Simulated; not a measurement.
# The cost of calculations on Cs2NiF6

The system is a crystal of composition Cs2NiF6. A relaxation of cell and atoms at the r²SCAN level (9 atoms, 6×6×6 k mesh) finished in 97 s, on 1 thread of an Arm Neoverse V1. Every run below took under five minutes.

Starting cell: 9 atoms, space group Fm-3m, edges of 6.421 Å, angles of 60°, 20.79 Å³ per atom. Relaxations of cell and atoms, computed with an electronic-structure code. Settings: a 6×6×6 k mesh; no spin polarisation. Hardware for each run: 1 thread of an Arm Neoverse V1.
- PBE (plane waves to 420 eV with PAW): 32 s; relaxed volume 21.01 Å³/atom, gap 1.77 eV
- r²SCAN (plane waves to 500 eV with PAW): 97 s; relaxed volume 19.54 Å³/atom, gap 2.51 eV

No ratio is drawn from the two times, since the runs differ in settings.

The r²SCAN run was launched with `dft run input.yaml --threads 1 --pin off --max-ram 2560MiB --backend cpu --events-out ev --progress --plain --runs-dir out`.

Each time is the wall time of a single run on a host shared with other jobs, which makes it rough. The program was a development build of December 2026, and later builds may differ in speed. Gaps are read on the k mesh, which can miss the band edges. Results belong to these settings; their convergence is not shown here.
